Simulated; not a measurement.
# What r²SCAN and PBE0 cost for C2H5AlF2O

C2H5AlF2O (SMILES CC[O][Al]([F])[F]) has 11 atoms, and is taken here as neutral and with spin multiplicity 3, which need not be its ground state. A run at the PBE0/def2-SVPD level (173 basis functions) needed 30 s, on 2 threads of an Intel Xeon Platinum 8259CL (Cascade Lake).

Neighbour distances include: Al–F 1.65 Å, Al–O 1.67 Å, C–O 1.40 Å, C–C 1.51 Å. Single point, run with an electronic-structure code. Settings: def2-SVPD (173 functions); unrestricted. PBE0 took 30 s on 2 threads of an Intel Xeon Platinum 8259CL (Cascade Lake). Result: energy −595.73019 hartree.

Another geometry was used too. Neighbour distances include: Al–F 1.64 Å, Al–O 1.63 Å, C–O 1.40 Å, C–C 1.52 Å. Single point, computed with an electronic-structure code. Settings: def2-SVP (113 functions); unrestricted; no search from other starts. r²SCAN-D4 took 5.1 s on 2 threads of an Intel Xeon Platinum 8259CL (Cascade Lake). Result: energy −595.97739 hartree.

The PBE0/def2-SVPD run was launched with `dft run input.yaml --threads 2 --pin off --max-ram 5220MiB --events-out events.jsonl --progress --plain --runs-dir runs`.

Each time is the wall time of a single run on a host shared with other jobs, which makes it rough. The times of the program are those of a development build of December 2026. Unless noted, its times include a search for a lower state from other starts. Results belong to these settings; their convergence is not shown here.
